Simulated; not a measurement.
# Timings for GeSi2H6F2: HF and r²SCAN

GeSi2H6F2 (SMILES F[SiH2][SiH2][GeH2][F]) has 11 atoms, and is taken here as neutral and with spin multiplicity 1. A run at the r²SCAN-D4/def2-SVP level (126 basis functions) finished in 2.9 s, on 2 threads of an Intel Xeon Platinum 8259CL (Cascade Lake).

Neighbour distances include: Ge–Si 2.36 Å, Ge–F 1.77 Å, Si–Si 2.31 Å, Si–F 1.61 Å. Single points, computed with an electronic-structure code. Each one ran with 2 threads of an Intel Xeon Platinum 8259CL (Cascade Lake).

| Method | Basis | Energy (hartree) | HOMO–LUMO gap (eV) | Wall time | Notes |
| --- | --- | --- | --- | --- | --- |
| r²SCAN-D4 | def2-SVP (126 functions) | −2858.60542 | 5.59 | 2.9 s | no search from other starts |
| HF | STO-3G (52 functions) | −2822.57976 | – | 0.62 s |  |

No cost ratio is given, since the runs differ in settings.

The r²SCAN-D4/def2-SVP run was launched with `dft run input.yaml --threads 2 --pin off --max-ram 6090MiB --events-out events.jsonl --progress --plain --runs-dir runs`.

Each time is the wall time of a single run on a host shared with other jobs, which makes it rough. The times of the program are those of a development build of December 2026. Unless noted, its times include a search for a lower state from other starts. Results belong to these settings; their convergence is not shown here.
